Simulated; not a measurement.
# Timings for ZnGe2N4: PBE and r²SCAN

The system is a crystal of composition ZnGe2N4. A run at the r²SCAN level (14 atoms, 4×10×4 k mesh) took 64 s, on 1 thread of an Intel Xeon 6975P-C (Granite Rapids). Every run below took under five minutes.

Cell: 14 atoms, space group P2_1/m, edges of 8.223, 3.105 and 8.423 Å, angles of 90°, 118.7° and 90°, 13.47 Å³ per atom. Single points with forces and stress, computed with an electronic-structure code. Settings: a 4×10×4 k mesh; no spin polarisation. Hardware for each run: 1 thread of an Intel Xeon 6975P-C (Granite Rapids).

| Method | Basis | Gap (eV) | Pressure (GPa) | Largest force (eV/Å) | Wall time | Notes |
| --- | --- | --- | --- | --- | --- | --- |
| PBE | PAW, 420 eV | none | 0.0 | 0.009 | 2.1 min | also bands on a path, DOS, populations and fields on a grid |
| r²SCAN | PAW, 500 eV | none | −5.3 | 0.264 | 64 s |  |

No cost ratio is given, since the runs differ in settings.

The r²SCAN run was launched with `dft run input.yaml --threads 1 --pin off --max-ram 2560MiB --backend cpu --events-out ev --progress --plain --runs-dir out`.

Each time is the wall time of a single run on a host shared with other jobs, which makes it rough. The program was a development build of December 2026, and later builds may differ in speed. Results belong to these settings; their convergence is not shown here.
